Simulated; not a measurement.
# Timings for ZrNH: PBE, CCSDT(Q) and more

ZrNH has 3 atoms, and is taken here with a charge of +1 and with spin multiplicity 6, which need not be its ground state. A run at the CCSDT(Q)/def2-TZVPP level (101 basis functions) took 53 s, on one NVIDIA H100 GPU and 2 threads of an AMD EPYC 7R13 (Zen 3). Every run below took under a minute.

Neighbour distances: Zr–N 1.93 Å, N–H 1.02 Å. Single points, run with an electronic-structure code. Settings: unrestricted; core potential.

| Method | Basis | Energy (hartree) | Correlation energy (hartree) | Wall time | Hardware | Notes |
| --- | --- | --- | --- | --- | --- | --- |
| BLYP | def2-TZVPP (101 functions) | −101.84946 | – | 19 s | 1 × NVIDIA H100 + 2 threads, AMD EPYC 7R13 (Zen 3) |  |
| PBE | def2-TZVPP (101 functions) | −101.83743 | – | 12 s | 1 × NVIDIA H100 + 2 threads, AMD EPYC 7R13 (Zen 3) |  |
| r²SCAN | def2-TZVPP (101 functions) | −101.90006 | – | 19 s | 1 × NVIDIA H100 + 2 threads, AMD EPYC 7R13 (Zen 3) |  |
| HF | def2-TZVPP (101 functions) | −101.20722 | – | 6.5 s | 1 thread, AMD EPYC 7R13 (Zen 3) |  |
| B3LYP | def2-TZVPP (101 functions) | −101.91351 | – | 20 s | 1 × NVIDIA H100 + 2 threads, AMD EPYC 7R13 (Zen 3) |  |
| PBE0 | def2-TZVPP (101 functions) | −101.83168 | – | 24 s | 1 × NVIDIA H100 + 2 threads, AMD EPYC 7R13 (Zen 3) |  |
| ωB97M-V | def2-TZVPP (101 functions) | −101.79667 | – | 39 s | 1 × NVIDIA H100 + 2 threads, AMD EPYC 7R13 (Zen 3) |  |
| B2PLYP | def2-TZVPP (101 functions) | −101.70015 | – | 21 s | 1 × NVIDIA H100 + 2 threads, AMD EPYC 7R13 (Zen 3) | 5 frozen orbitals |
| MP2 | def2-SVP (50 functions) | −101.38013 | −0.25501 | 3.0 s | 1 thread, Arm Neoverse V2 | no frozen orbitals |
| RPA@PBE | def2-TZVPP (101 functions) | −101.53434 | −0.34538 | 27 s | 1 × NVIDIA H100 + 2 threads, AMD EPYC 7R13 (Zen 3) | 5 frozen orbitals |
| CCSD(T) | def2-TZVPP (101 functions) | −101.39520 | −0.18797 | 17 s | 1 × NVIDIA H100 + 2 threads, AMD EPYC 7R13 (Zen 3) | 5 frozen orbitals |
| CCSD(T) | def2-QZVPP (168 functions) | −101.41090 | −0.19997 | 30 s | 1 × NVIDIA H100 + 2 threads, AMD EPYC 7R13 (Zen 3) | 5 frozen orbitals |
| CCSDT(Q) | def2-TZVPP (101 functions) | −101.39614 | −0.18892 | 53 s | 1 × NVIDIA H100 + 2 threads, AMD EPYC 7R13 (Zen 3) | 5 frozen orbitals |

No ratio to PBE/def2-TZVPP is drawn for the higher levels, because of different hardware or settings or searches for a lower state. CCSDT(Q)/def2-TZVPP lies 0.94 millihartree below CCSD(T)/def2-TZVPP.

The CCSDT(Q)/def2-TZVPP run was launched with `dft run in.yaml --threads 2 --pin off --events-out ev --progress --plain --max-ram 24576MiB --backend cuda --devices 0, --max-vram 18GiB`.

Each time is the wall time of a single run on a host shared with other jobs, which makes it rough. Other jobs may have used the GPU too. The times of the program are those of a development build of December 2026. Unless noted, its times include a search for a lower state from other starts. The results hold for the settings shown, and need not be converged.
